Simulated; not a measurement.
# GeH3SeSF at 11 levels of theory: results, times and hardware

GeH3SeSF (SMILES [F][GeH]([SH])[SeH]) has 7 atoms, and is taken here as neutral and with spin multiplicity 1. A run at the CCSD(T)/def2-TZVPP level (211 basis functions) took 2.2 min, on 4 threads of an Arm Neoverse V2. Every run below took under five minutes.

Neighbour distances include: Ge–Se 2.34 Å, Ge–S 2.20 Å, Ge–F 1.74 Å, Se–H 1.47 Å. Single points, run with an electronic-structure code. Hardware for each run: 4 threads of an Arm Neoverse V2.

| Method | Basis | Energy (hartree) | Correlation energy (hartree) | HOMO–LUMO gap (eV) | Dipole (D) | Wall time | Notes |
| --- | --- | --- | --- | --- | --- | --- | --- |
| BLYP-D4 | def2-TZVPP (211 functions) | −4978.64216 | – | 4.31 | – | 1.6 s |  |
| revPBE-D4 | def2-TZVPP (211 functions) | −4978.09944 | – | 4.47 | – | 1.6 s |  |
| B97M-V | def2-TZVPP (211 functions) | −4977.58770 | – | 5.08 | – | 7.0 s |  |
| r²SCAN-D4 | def2-TZVPP (211 functions) | −4978.46626 | – | 4.96 | 1.14 | 4.6 s | also forces |
| HSE06-D4 | def2-TZVPP (211 functions) | −4977.76842 | – | 5.76 | – | 3.4 s |  |
| PBE0-D4 | def2-TZVPP (211 functions) | −4977.77646 | – | 6.53 | – | 2.9 s |  |
| r²SCANh-D4 | def2-TZVPP (211 functions) | −4978.44751 | – | 5.71 | – | 5.0 s |  |
| B2PLYP | def2-TZVPP (211 functions) | −4977.62323 | – | – | – | 4.7 s | 24 frozen orbitals |
| MP2 | def2-QZVPP (395 functions) | −4975.75022 | −1.56008 | – | – | 18 s | 24 frozen orbitals |
| RPA@PBE | def2-TZVPP (211 functions) | −4975.48740 | −1.47968 | – | – | 4.1 s | 24 frozen orbitals |
| CCSD(T) | def2-TZVPP (211 functions) | −4975.09875 | −1.01413 | – | – | 2.2 min | 24 frozen orbitals |

On like hardware and at like settings, B2PLYP/def2-TZVPP took about 2.8 times as long as BLYP-D4/def2-TZVPP, RPA@PBE/def2-TZVPP about 2.5 times and CCSD(T)/def2-TZVPP about 81 times. No ratio to BLYP-D4/def2-TZVPP is drawn for r²SCAN-D4/def2-TZVPP or MP2/def2-QZVPP, since the runs differ in settings.

The CCSD(T)/def2-TZVPP run was launched with `dft run in.yaml --threads 4 --pin off --events-out ev --progress --plain --max-ram 10444MiB`.

Times are wall-clock times, each measured once on a shared host, where other jobs can slow it. The times of the program are those of a development build of December 2026. Unless noted, its times include a search for a lower state from other starts. Results belong to these settings; their convergence is not shown here.
